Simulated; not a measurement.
# TiSiH8O8: results and run times by method

TiSiH8O8 has 18 atoms, and is taken here as neutral and with spin multiplicity 1. A run at the CCSD(T)/def2-TZVPP level needed 67 s, on one NVIDIA H100 GPU and 4 threads of an AMD EPYC 7R13 (Zen 3). Every run below took under five minutes.

Neighbour distances include: Ti–Si 3.35 Å, Ti–O 1.76 to 2.17 Å, Si–O 1.63 to 1.69 Å, Ti–H 2.19 Å. The geometry comes from a search for a transition state. Single points, run with an electronic-structure code. Settings: def2-TZVPP. Each one ran with one NVIDIA H100 GPU and 4 threads of an AMD EPYC 7R13 (Zen 3).

| Method | Energy (hartree) | Dipole (D) | Wall time | Notes |
| --- | --- | --- | --- | --- |
| PBE-D4 | −1745.34358 | 2.41 | 4.2 s | also forces |
| r²SCAN-D4 | −1745.99633 | 2.45 | 3.9 s | also forces |
| B3LYP-D4 | −1746.38034 | 2.46 | 3.4 s | also forces |
| PBE0-D4 | −1745.35838 | 2.47 | 4.5 s | also forces |
| ωB97M-V | −1746.06187 | 2.49 | 7.1 s | also forces |
| PBE-QIDH | −1745.07590 | – | 3.8 s |  |
| MP2 | −1744.13085 | – | 3.4 s |  |
| CCSD(T) | −1744.24168 | – | 67 s |  |

No ratio to PBE-D4 is drawn for the higher levels, because of different settings or a GPU on a shared host.

Times are wall-clock times, each measured once on a host shared with other jobs, which makes it rough. Other jobs may have used the GPU too. The times of the program are those of a development build of December 2026. Unless noted, its times include a search for a lower state from other starts. The results hold for the settings shown, and need not be converged.
